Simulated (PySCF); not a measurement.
# Timings for AlHCl2F: ωB97X and PBE0

AlHCl2F (SMILES [F][AlH-]([Cl])[Cl]) has 5 atoms, and is taken here with a charge of −1 and with spin multiplicity 1. An NMR calculation at the PBE0/pcSseg-1 level (94 basis functions) took 4.3 s in PySCF, on 1 thread of an Intel Xeon Platinum 8259CL (Cascade Lake). Every run below took under ten seconds.

Neighbour distances: Al–Cl 2.21 Å, Al–F 1.71 Å, Al–H 1.60 Å. NMR calculation, run with PySCF 2.14.0 (with in-house routines). Settings: pcSseg-1 (94 functions); density fitting. PBE0 took 4.3 s on 1 thread of an Intel Xeon Platinum 8259CL (Cascade Lake). Result: mean H shielding 27.45 ppm, HOMO–LUMO gap 9.52 eV.

The geometry is the same as above. Single point, run with PySCF 2.14.0 (with in-house routines). Settings: ma-def2-TZVP (164 functions); density fitting. ωB97X-D3(BJ) took 5.4 s on 1 thread of an Intel Xeon Platinum 8259CL (Cascade Lake). Result: energy −1263.71538 hartree, HOMO–LUMO gap 10.31 eV.

Times are wall-clock times, each measured once on a host shared with other jobs, which makes it rough. The results hold for the settings shown, and need not be converged.
